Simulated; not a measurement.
# Timings for C2H9B3: HF and r²SCAN

C2H9B3 (SMILES BC(B)(B)C) has 14 atoms, and is taken here as neutral and with spin multiplicity 1. A run at the r²SCAN-D4/def2-SVP level (115 basis functions) took 2.4 s, on 2 threads of an Arm Neoverse V1. Every run below took under ten seconds.

Neighbour distances: C–C 1.53 Å, B–C 1.56 Å, C–H 1.09 Å, B–H 1.17 Å. Single points, computed with an electronic-structure code. Hardware for each run: 2 threads of an Arm Neoverse V1.

| Method | Basis | Energy (hartree) | Wall time | Notes |
| --- | --- | --- | --- | --- |
| r²SCAN-D4 | def2-SVP (115 functions) | −155.88665 | 2.4 s | no search from other starts |
| HF | STO-3G (34 functions) | −153.13823 | 0.18 s |  |

No ratio is drawn from the two times, since the runs differ in settings.

The r²SCAN-D4/def2-SVP run was launched with `dft run input.yaml --threads 2 --pin off --max-ram 4350MiB --events-out events.jsonl --progress --plain --runs-dir runs`.

Each time is the wall time of a single run on a shared host, where other jobs can slow it. The program was a development build of December 2026, and later builds may differ in speed. Unless noted, its times include a search for a lower state from other starts. Results belong to these settings; their convergence is not shown here.
